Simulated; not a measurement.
# What r²SCAN and CCSD(T) cost for C6H4NOP

C6H4NOP (SMILES N#Cc1cpccc1O) has 13 atoms, and is taken here as neutral and with spin multiplicity 1. A run at the CCSD(T)/def2-SVP level (150 basis functions) took 1.9 min, on 2 threads of an Intel Xeon at 2.5 GHz (Skylake/Cascade Lake). Every run below took under five minutes.

Neighbour distances include: C–P 1.74 to 1.76 Å, C–O 1.34 Å, C–N 1.16 Å, C–C 1.39 to 1.43 Å. Single points, run with an electronic-structure code. Each one ran with 2 threads of an Intel Xeon at 2.5 GHz (Skylake/Cascade Lake).
- MP2 (def2-TZVPP, 346 functions; 13 frozen orbitals): 56 s; energy −701.20212 hartree, correlation energy −1.49601 hartree
- CCSD(T) (def2-SVP, 150 functions; 13 frozen orbitals): 1.9 min; energy −700.49061 hartree, correlation energy −1.31275 hartree

No cost ratio is given, since the runs differ in settings.

Another geometry was used too. Neighbour distances include: C–P 1.73 to 1.74 Å, C–O 1.35 Å, C–N 1.15 Å, C–C 1.37 to 1.41 Å. Single point, computed with an electronic-structure code. Settings: def2-SVP (150 functions); no search from other starts. r²SCAN-D4 took 5.4 s on 2 threads of an Intel Xeon at 2.5 GHz (Skylake/Cascade Lake). Result: energy −701.75139 hartree, HOMO–LUMO gap 3.67 eV.

The CCSD(T)/def2-SVP run was launched with `dft run input.yaml --threads 2 --pin off --max-ram 5220MiB --events-out events.jsonl --progress --plain --runs-dir runs`.

Each time is the wall time of a single run on a host shared with other jobs, which makes it rough. The times of the program are those of a development build of December 2026. Unless noted, its times include a search for a lower state from other starts. The results hold for the settings shown, and need not be converged.
